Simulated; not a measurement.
# How long does CCSD(T) take for CH4AlBFGaO?

CH4AlBFGaO has 10 atoms, and is taken here as neutral and with spin multiplicity 1. A run at the CCSD(T)/def2-TZVPP level (270 basis functions) took 91 s, on 4 threads of an AMD EPYC 9R45 (Zen 5). Every run below took under five minutes.

Neighbour distances include: Ga–Al 2.96 Å, Ga–O 1.78 Å, Ga–C 2.08 Å, Ga–B 2.00 Å. Single points, run with an electronic-structure code. Each one ran with 4 threads of an AMD EPYC 9R45 (Zen 5).

| Method | Basis | Energy (hartree) | Correlation energy (hartree) | HOMO–LUMO gap (eV) | Dipole (D) | Wall time | Notes |
| --- | --- | --- | --- | --- | --- | --- | --- |
| LDA | def2-TZVPP (270 functions) | −2401.96413 | – | 2.29 | – | 0.70 s |  |
| BLYP-D4 | def2-TZVPP (270 functions) | −2407.90174 | – | 2.35 | – | 1.1 s |  |
| B97M-V | def2-TZVPP (270 functions) | −2407.38729 | – | 2.78 | – | 3.5 s |  |
| r²SCAN-D4 | def2-TZVPP (270 functions) | −2407.71027 | – | 2.80 | 1.71 | 2.0 s | also forces |
| HSE06-D4 | def2-TZVPP (270 functions) | −2407.22191 | – | 3.52 | – | 1.8 s |  |
| LC-ωPBE | def2-TZVPP (270 functions) | −2407.37168 | – | 9.06 | – | 1.4 s |  |
| PBE0-D4 | def2-TZVPP (270 functions) | −2407.24017 | – | 4.29 | – | 1.6 s |  |
| B2PLYP | def2-TZVPP (270 functions) | −2407.21782 | – | – | – | 2.9 s | 18 frozen orbitals |
| MP2 | def2-QZVPP (507 functions) | −2405.91523 | −1.37560 | – | – | 12 s | 18 frozen orbitals |
| RPA@PBE | def2-TZVPP (270 functions) | −2406.05901 | −1.66961 | – | – | 3.7 s | 18 frozen orbitals |
| CCSD(T) | def2-TZVPP (270 functions) | −2405.60610 | −1.12434 | – | – | 91 s | 18 frozen orbitals |

At the same numerical settings on the same kind of machine, B2PLYP/def2-TZVPP took about 2.8 times as long as BLYP-D4/def2-TZVPP, RPA@PBE/def2-TZVPP about 3.5 times and CCSD(T)/def2-TZVPP about 86 times. No ratio to BLYP-D4/def2-TZVPP is drawn for r²SCAN-D4/def2-TZVPP or MP2/def2-QZVPP, since the runs differ in settings.

The CCSD(T)/def2-TZVPP run was launched with `dft run in.yaml --threads 4 --pin off --events-out ev --progress --plain --max-ram 10444MiB`.

Times are wall-clock times, each measured once on a host shared with other jobs, which makes it rough. The times of the program are those of a development build of December 2026. Unless noted, its times include a search for a lower state from other starts. The results hold for the settings shown, and need not be converged.
